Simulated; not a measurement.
AlBSiHO at 2 levels of theory: results, times and hardware

AlBSiHO (SMILES B=[Si][O][Al]) has 5 atoms, and is taken here as neutral and with spin multiplicity 2. A run at the r²SCAN-D4/def2-SVP level (69 basis functions) finished in 5.1 s, on 1 thread of an Intel Xeon at 2.7 GHz. Every run below took under ten seconds.

Neighbour distances: Si–O 1.65 Å, Al–O 1.68 Å, B–Si 1.80 Å, B–H 1.16 Å. Single points, run with an electronic-structure code. Settings: unrestricted. Each run used 1 thread of an Intel Xeon at 2.7 GHz.

Method     Basis                    Energy (hartree)  Wall time  Notes
r²SCAN-D4  def2-SVP (69 functions)  −632.17653        5.1 s      no search from other starts
HF         STO-3G (29 functions)    −623.26346        0.93 s

No ratio is drawn from the two times, since the runs differ in settings. ⟨S²⟩ of the unrestricted determinant reaches 1.36, against 0.75 for a pure spin state.

The r²SCAN-D4/def2-SVP run was launched with:
    dft run input.yaml --threads 1 --pin off --max-ram 2610MiB --events-out events.jsonl --progress --plain --runs-dir runs

Times are wall-clock times, each measured once on a shared host, where other jobs can slow it. The times of the program are those of a development build of December 2026. Unless noted, its times include a search for a lower state from other starts. Results belong to these settings; their convergence is not shown here.
